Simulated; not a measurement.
# C5H7BO: results and run times by method

C5H7BO (SMILES BC1(C#C)COC1) has 14 atoms, and is taken here as neutral and with spin multiplicity 1. A run at the CCSD(T)/def2-SVP level (133 basis functions) took 10 s, on 2 threads of an Intel Xeon 6975P-C (Granite Rapids). Every run below took under a minute.

Neighbour distances include: C–O 1.43 Å, C–C 1.22 to 1.56 Å, B–C 1.58 Å, C–H 1.07 to 1.10 Å. Single points, run with an electronic-structure code. Each one ran with 2 threads of an Intel Xeon 6975P-C (Granite Rapids).

| Method | Basis | Energy (hartree) | Correlation energy (hartree) | HOMO–LUMO gap (eV) | Dipole (D) | Wall time | Notes |
| --- | --- | --- | --- | --- | --- | --- | --- |
| PBE0 | def2-SVPD (199 functions) | −294.11872 | – | 5.78 | 1.55 | 4.2 s | also forces |
| MP2 | def2-TZVPP (315 functions) | −294.06239 | −1.12947 | – | – | 7.8 s | 7 frozen orbitals |
| CCSD(T) | def2-SVP (133 functions) | −293.61322 | −1.01211 | – | – | 10 s | 7 frozen orbitals |

No ratio to PBE0/def2-SVPD is drawn for MP2/def2-TZVPP or CCSD(T)/def2-SVP, since the runs differ in settings.

Another geometry was used too. Neighbour distances include: C–O 1.42 Å, C–C 1.20 to 1.56 Å, B–C 1.58 Å, C–H 1.05 to 1.09 Å. Single point, run with an electronic-structure code. Settings: def2-SVP (133 functions); no search from other starts. r²SCAN-D4 took 1.3 s on 2 threads of an Intel Xeon 6975P-C (Granite Rapids). Result: energy −294.26506 hartree, HOMO–LUMO gap 3.53 eV.

The CCSD(T)/def2-SVP run was launched with `dft run input.yaml --threads 2 --pin off --max-ram 5220MiB --events-out events.jsonl --progress --plain --runs-dir runs`.

Each time is the wall time of a single run on a shared host, where other jobs can slow it. The program was a development build of December 2026, and later builds may differ in speed. Unless noted, its times include a search for a lower state from other starts. The results hold for the settings shown, and need not be converged.
